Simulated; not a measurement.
# What r²SCAN and CCSD(T) cost for C4H6N2S

C4H6N2S (SMILES CCc1ncns1) has 13 atoms, and is taken here as neutral and with spin multiplicity 1. A run at the CCSD(T)/def2-SVP level (132 basis functions) needed 19 s, on 4 threads of an Arm Neoverse V1. Every run below took under a minute.

Neighbour distances include: N–S 1.67 Å, C–S 1.75 Å, C–N 1.31 to 1.36 Å, C–C 1.49 to 1.53 Å. Single points, run with an electronic-structure code. Hardware for each run: 4 threads of an Arm Neoverse V1.

| Method | Basis | Energy (hartree) | Correlation energy (hartree) | Wall time | Notes |
| --- | --- | --- | --- | --- | --- |
| MP2 | def2-TZVPP (312 functions) | −662.72386 | −1.23159 | 7.8 s | 11 frozen orbitals |
| CCSD(T) | def2-SVP (132 functions) | −662.13631 | −1.08895 | 19 s | 11 frozen orbitals |

No ratio is drawn from the two times, since the runs differ in settings.

Another geometry was used too. Neighbour distances include: N–S 1.63 Å, C–S 1.75 Å, C–N 1.29 to 1.34 Å, C–C 1.48 to 1.53 Å. Single point, run with an electronic-structure code. Settings: def2-SVP (132 functions); no search from other starts. r²SCAN-D4 took 1.7 s on 4 threads of an Arm Neoverse V1. Result: energy −663.22784 hartree.

The CCSD(T)/def2-SVP run was launched with `dft run input.yaml --threads 4 --pin off --max-ram 7830MiB --events-out events.jsonl --progress --plain --runs-dir runs`.

Times are wall-clock times, each measured once on a host shared with other jobs, which makes it rough. The times of the program are those of a development build of December 2026. Unless noted, its times include a search for a lower state from other starts. The results hold for the settings shown, and need not be converged.
